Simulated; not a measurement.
How long does CCSD(T) take for C3H8Ge2?

C3H8Ge2 (SMILES C1=[CH][GeH2][GeH2][CH2]1) has 13 atoms, and is taken here as neutral and with spin multiplicity 1. A run at the CCSD(T)/def2-SVP level (146 basis functions) needed 32 s, on 4 threads of an Arm Neoverse V2. Every run below took under a minute.

Neighbour distances include: Ge–Ge 2.42 Å, Ge–C 1.96 to 2.00 Å, C–C 1.35 to 1.51 Å, Ge–H 1.55 Å. Single points, run with an electronic-structure code. Each one ran with 4 threads of an Arm Neoverse V2.

Method   Basis                       Energy (hartree)  Correlation energy (hartree)  Wall time  Notes
MP2      def2-TZVPP (301 functions)  −4270.02522       −1.01040                      8.7 s      21 frozen orbitals
CCSD(T)  def2-SVP (146 functions)    −4269.29878       −0.93956                      32 s       21 frozen orbitals

No cost ratio is given, since the runs differ in settings.

Another geometry was used too. Neighbour distances include: Ge–Ge 2.37 Å, Ge–C 1.95 to 1.99 Å, C–C 1.33 to 1.50 Å, Ge–H 1.51 Å. Single point, run with an electronic-structure code. Settings: def2-SVP (146 functions); no search from other starts. r²SCAN-D4 took 2.1 s on 4 threads of an Arm Neoverse V2. Result: energy −4272.42585 hartree.

The CCSD(T)/def2-SVP run was launched with:
    dft run input.yaml --threads 4 --pin off --max-ram 7830MiB --events-out events.jsonl --progress --plain --runs-dir runs

Times are wall-clock times, each measured once on a host shared with other jobs, which makes it rough. The program was a development build of December 2026, and later builds may differ in speed. Unless noted, its times include a search for a lower state from other starts. Results belong to these settings; their convergence is not shown here.
